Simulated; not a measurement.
Timings for CH5GeO: HF and r²SCAN

CH5GeO (SMILES O.[CH2][GeH]) has 8 atoms, and is taken here as neutral and with spin multiplicity 2. A run at the r²SCAN-D4/def2-SVP level (85 basis functions) finished in 3.9 s, on 1 thread of an Arm Neoverse V2. Every run below took under ten seconds.

Neighbour distances: Ge–C 1.93 Å, Ge–H 1.66 Å, O–H 0.96 Å, C–H 1.09 Å. No bond of normal length joins CH3Ge and H2O, which come within 2.44 Å. Single points, computed with an electronic-structure code. Settings: unrestricted. Each one ran with 1 thread of an Arm Neoverse V2.

Method     Basis                    Energy (hartree)  Wall time  Notes
r²SCAN-D4  def2-SVP (85 functions)  −2192.82747       3.9 s      no search from other starts
HF         STO-3G (33 functions)    −2165.76821       0.36 s

No cost ratio is given, since the runs differ in settings.

The r²SCAN-D4/def2-SVP run was launched with:
    dft run input.yaml --threads 1 --pin off --max-ram 2610MiB --events-out events.jsonl --progress --plain --runs-dir runs

Each time is the wall time of a single run on a shared host, where other jobs can slow it. The times of the program are those of a development build of December 2026. Unless noted, its times include a search for a lower state from other starts. The results hold for the settings shown, and need not be converged.
